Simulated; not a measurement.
# How long does CCSD(T) take for SiNH5S?

SiNH5S has 8 atoms, and is taken here as neutral and with spin multiplicity 1. A run at the CCSD(T)/def2-TZVPP level (185 basis functions) finished in 41 s, on 2 threads of an Arm Neoverse V1. Every run below took under a minute.

Neighbour distances: Si–S 1.98 Å, Si–N 1.96 Å, Si–H 1.49 Å, N–H 1.02 Å. Single points, run with an electronic-structure code. Settings: def2-TZVPP (185 functions). Each run used 2 threads of an Arm Neoverse V1.
- PBE-D4: 2.1 s; energy −745.14128 hartree
- r²SCAN-D4: 4.4 s; energy −745.44703 hartree
- B3LYP-D4: 3.1 s; energy −745.58269 hartree
- PBE0-D4: 3.7 s; energy −745.20827 hartree, HOMO–LUMO gap 5.34 eV
- ωB97M-V: 9.5 s; energy −745.45596 hartree
- CCSD(T) (11 frozen orbitals): 41 s; energy −744.50277 hartree, correlation energy −0.58932 hartree

With matching settings and hardware, r²SCAN-D4 took about 2.1 times as long as PBE-D4, ωB97M-V about 4.5 times and CCSD(T) about 19 times.

The CCSD(T) run was launched with `dft run in.yaml --threads 2 --pin off --events-out ev --progress --plain --max-ram 4352MiB`.

Times are wall-clock times, each measured once on a shared host, where other jobs can slow it. The times of the program are those of a development build of December 2026. Unless noted, its times include a search for a lower state from other starts. Results belong to these settings; their convergence is not shown here.
